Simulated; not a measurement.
# SiNH5Se: results and run times by method

SiNH5Se (SMILES N=[SiH2].[SeH2]) has 8 atoms, and is taken here as neutral and with spin multiplicity 1. A run at the r²SCAN-D4/def2-SVP level (89 basis functions) needed 2.3 s, on 1 thread of an Arm Neoverse V1.

Neighbour distances: Si–N 1.62 Å, Se–H 1.43 to 1.46 Å, Si–H 1.45 to 1.46 Å, N–H 1.01 Å. No bond of normal length joins SiNH3 and H2Se, which come within 1.76 Å. Single points, computed with an electronic-structure code. Each one ran with 1 thread of an Arm Neoverse V1.

| Method | Basis | Energy (hartree) | Wall time | Notes |
| --- | --- | --- | --- | --- |
| r²SCAN-D4 | def2-SVP (89 functions) | −2748.25372 | 2.3 s | no search from other starts |
| HF | STO-3G (37 functions) | −2715.67480 | 0.24 s |  |

No cost ratio is given, since the runs differ in settings.

The r²SCAN-D4/def2-SVP run was launched with `dft run input.yaml --threads 1 --pin off --max-ram 2610MiB --events-out events.jsonl --progress --plain --runs-dir runs`.

Times are wall-clock times, each measured once on a host shared with other jobs, which makes it rough. The times of the program are those of a development build of December 2026. Unless noted, its times include a search for a lower state from other starts. The results hold for the settings shown, and need not be converged.
